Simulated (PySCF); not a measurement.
LuH4O2 at 4 levels of theory: results, times and hardware

LuH4O2 has 7 atoms, and is taken here with a charge of +3 and with spin multiplicity 1. A run at the PBE0 level (81 basis functions) took 3.3 s in PySCF, on 2 threads of an Arm Neoverse V1, building on an earlier run.

Neighbour distances: Lu–O 2.15 Å, O–H 1.00 Å. Single points with forces, computed with PySCF 2.14.0. Settings: Lu lcecp-1-SVP with ECP60, O def2-SVP, H def2-SVP (81 functions); density fitting; 14 f electrons in the core, outside the multiplicity; started from an earlier run. Each run used 2 threads of an Arm Neoverse V1.

Method  Energy (hartree)  HOMO–LUMO gap (eV)  Wall time
BLYP    −191.44672        5.10                3.8 s
HF      −190.38116        15.82               1.6 s
PBE0    −191.33763        8.03                3.3 s
TPSSh   −191.49814        6.71                4.6 s

No ratio to BLYP is drawn for PBE0 or TPSSh, because of a start from an earlier run.

The PBE0 run was launched with:
    OMP_NUM_THREADS=2 python run.py

Each time is the wall time of a single run on a host shared with other jobs, which makes it rough. Results belong to these settings; their convergence is not shown here.
